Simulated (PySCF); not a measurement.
# How long does PBE0 take for C8H8O?

C8H8O (SMILES Cc1cccccc1=O) has 17 atoms, and is taken here as neutral and with spin multiplicity 1. An NMR calculation at the PBE0/pcSseg-1 level (193 basis functions) finished in 41 s in PySCF, on 1 thread of an Arm Neoverse V2. Every run below took under five minutes.

Neighbour distances: C–O 1.23 Å, C–C 1.35 to 1.49 Å, C–H 1.08 to 1.09 Å. NMR calculations with field gradients and a triplet excitation, run with PySCF 2.14.0 (with in-house routines). Settings: density fitting. Hardware for each run: 1 thread of an Arm Neoverse V2.
- revPBE (IGLO-II, 246 functions): 62 s; mean C shielding 53.0 ppm, mean H shielding 26.85 ppm, HOMO–LUMO gap 2.43 eV
- PBE0 (pcSseg-1, 193 functions; also fields on a grid): 41 s; mean C shielding 50.5 ppm, mean H shielding 26.28 ppm, HOMO–LUMO gap 4.57 eV

No ratio is drawn from the two times, since the runs differ in settings.

Times are wall-clock times, each measured once on a host shared with other jobs, which makes it rough. Results belong to these settings; their convergence is not shown here.
